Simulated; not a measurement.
What PBE and CCSD(T) cost for AlBSi2H8

AlBSi2H8 has 12 atoms, and is taken here as neutral and with spin multiplicity 1. A run at the CCSD(T)/def2-TZVPP level (269 basis functions) needed 26 s, on 4 threads of an Intel Xeon 6975P-C (Granite Rapids). Every run below took under a minute.

Neighbour distances include: Al–Si 2.45 to 2.72 Å, B–Si 1.86 Å, Al–B 2.18 Å, Si–H 1.48 to 1.49 Å. Single points, computed with an electronic-structure code. Each one ran with 4 threads of an Intel Xeon 6975P-C (Granite Rapids).

Method     Basis                       Energy (hartree)  Correlation energy (hartree)  HOMO–LUMO gap (eV)  Dipole (D)  Wall time  Notes
PBE-D4     def2-TZVPP (269 functions)  −850.56978        –                             2.96                0.79        1.8 s      also forces
r²SCAN-D4  def2-TZVPP (269 functions)  −850.95467        –                             3.29                0.82        2.5 s      also forces
PBE0-D4    def2-TZVPP (269 functions)  −850.66149        –                             4.62                –           1.9 s
ωB97M-V    def2-TZVPP (269 functions)  −850.95046        –                             8.28                0.95        6.5 s      also forces
ωB97X-V    def2-TZVPP (269 functions)  −850.91439        –                             8.66                –           4.7 s
B2PLYP     def2-TZVPP (269 functions)  −850.65252        –                             –                   –           3.4 s      16 frozen orbitals
MP2        def2-QZVPP (507 functions)  −849.60745        −0.48912                      –                   –           14 s       16 frozen orbitals
CCSD(T)    def2-TZVPP (269 functions)  −849.64319        −0.55078                      –                   –           26 s       16 frozen orbitals

At the same numerical settings on the same kind of machine, r²SCAN-D4/def2-TZVPP took about 1.4 times as long as PBE-D4/def2-TZVPP, and ωB97M-V/def2-TZVPP about 3.7 times. No ratio to PBE-D4/def2-TZVPP is drawn for the other higher levels, since the runs differ in settings.

The CCSD(T)/def2-TZVPP run was launched with:
    dft run in.yaml --threads 4 --pin off --events-out ev --progress --plain --max-ram 10444MiB

Times are wall-clock times, each measured once on a shared host, where other jobs can slow it. The times of the program are those of a development build of December 2026. Unless noted, its times include a search for a lower state from other starts. Results belong to these settings; their convergence is not shown here.
